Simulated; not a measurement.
# Ni7 at 3 levels of theory: results, times and hardware

The system is a slab of composition Ni7. A run at the r²SCAN level (7 atoms, 18×18×1 k mesh) took 83 s, on 8 threads of an AMD EPYC 7R43 (Zen 3). Every run below took under five minutes.

Cell: 7 atoms, edges of 2.492, 2.492 and 48.215 Å, angles of 90°, 90° and 120°. Single points with populations, run with an electronic-structure code. Settings: an 18×18×1 k mesh; spin-polarised. Hardware for each run: 8 threads of an AMD EPYC 7R43 (Zen 3).

| Method | Basis | Gap (eV) | Net moment (μB) | Wall time | Notes |
| --- | --- | --- | --- | --- | --- |
| LDA | PAW, 420 eV | none | 4.50 | 1.9 min |  |
| PBE | PAW, 420 eV | none | 4.55 | 27 s |  |
| r²SCAN | PAW, 500 eV | none | 5.49 | 83 s | also fields on a grid |

No ratio to PBE is drawn for r²SCAN, since the runs differ in settings.

The r²SCAN run was launched with `dft run input.yaml --threads 8 --pin off --max-ram 24576MiB --backend cpu --events-out ev --progress --plain --runs-dir out`.

Each time is the wall time of a single run on a host shared with other jobs, which makes it rough. The times of the program are those of a development build of December 2026. With spin, its times can include a search for a lower state. Some runs may not have reached the lowest state. The results hold for the settings shown, and need not be converged.
